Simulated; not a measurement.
# The cost of calculations on C2H5BBr

C2H5BBr (SMILES CC[B]Br) has 9 atoms, and is taken here as neutral and with spin multiplicity 2. A run at the CCSD(T)/def2-TZVPP level (211 basis functions) finished in 4.3 min, on 4 threads of an AMD EPYC 7R13 (Zen 3). Every run below took under five minutes.

Neighbour distances: B–Br 1.89 Å, C–C 1.52 Å, B–C 1.55 Å, C–H 1.09 to 1.10 Å. Single points, run with an electronic-structure code. Settings: unrestricted. Hardware for each run: 4 threads of an AMD EPYC 7R13 (Zen 3).

| Method | Basis | Energy (hartree) | Correlation energy (hartree) | Dipole (D) | Wall time | Notes |
| --- | --- | --- | --- | --- | --- | --- |
| LDA | def2-TZVPP (211 functions) | −2673.62144 | – | – | 1.3 s |  |
| BLYP-D4 | def2-TZVPP (211 functions) | −2678.20367 | – | – | 2.1 s |  |
| B97M-V | def2-TZVPP (211 functions) | −2677.77810 | – | – | 8.0 s |  |
| r²SCAN-D4 | def2-TZVPP (211 functions) | −2678.14898 | – | 1.48 | 5.5 s | also forces |
| HSE06-D4 | def2-TZVPP (211 functions) | −2677.79768 | – | – | 3.3 s |  |
| PBE0-D4 | def2-TZVPP (211 functions) | −2677.80055 | – | – | 3.2 s |  |
| r²SCAN0-D4 | def2-TZVPP (211 functions) | −2678.14232 | – | – | 5.5 s |  |
| PBE-QIDH | def2-TZVPP (211 functions) | −2677.46963 | – | – | 5.5 s | 12 frozen orbitals |
| MP2 | def2-QZVPP (410 functions) | −2676.86166 | −1.04314 | – | 19 s | 12 frozen orbitals |
| RPA@PBE | def2-TZVPP (211 functions) | −2676.87030 | −1.14991 | – | 5.5 s | 12 frozen orbitals |
| CCSD(T) | def2-TZVPP (211 functions) | −2676.52795 | −0.76339 | – | 4.3 min | 12 frozen orbitals |

No ratio to LDA/def2-TZVPP is drawn for the higher levels, because of different settings or searches for a lower state.

The CCSD(T)/def2-TZVPP run was launched with `dft run in.yaml --threads 4 --pin off --events-out ev --progress --plain --max-ram 10444MiB`.

Times are wall-clock times, each measured once on a host shared with other jobs, which makes it rough. The program was a development build of December 2026, and later builds may differ in speed. Unless noted, its times include a search for a lower state from other starts. Results belong to these settings; their convergence is not shown here.
